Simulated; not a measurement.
# How long does CCSD(T) take for CH4ClNO2W?

CH4ClNO2W has 10 atoms, and is taken here as neutral and with spin multiplicity 1. A run at the CCSD(T)/def2-SVP level (126 basis functions) finished in 53 s, on 2 threads of an Arm Neoverse V2.

Neighbour distances include: W–Cl 2.30 Å, W–O 1.69 to 2.02 Å, W–N 1.87 Å, N–O 1.38 Å. Single points, computed with an electronic-structure code. Settings: core potential. Each run used 2 threads of an Arm Neoverse V2.
- MP2 (def2-TZVPP, 278 functions; 9 frozen orbitals): 13 s; energy −771.97206 hartree, correlation energy −1.58256 hartree
- CCSD(T) (def2-SVP, 126 functions; 9 frozen orbitals): 53 s; energy −771.15369 hartree, correlation energy −1.26008 hartree

No cost ratio is given, since the runs differ in settings.

The CCSD(T)/def2-SVP run was launched with `dft run input.yaml --threads 2 --pin off --max-ram 6090MiB --events-out events.jsonl --progress --plain --runs-dir runs`.

Each time is the wall time of a single run on a shared host, where other jobs can slow it. The program was a development build of December 2026, and later builds may differ in speed. Unless noted, its times include a search for a lower state from other starts. Results belong to these settings; their convergence is not shown here.
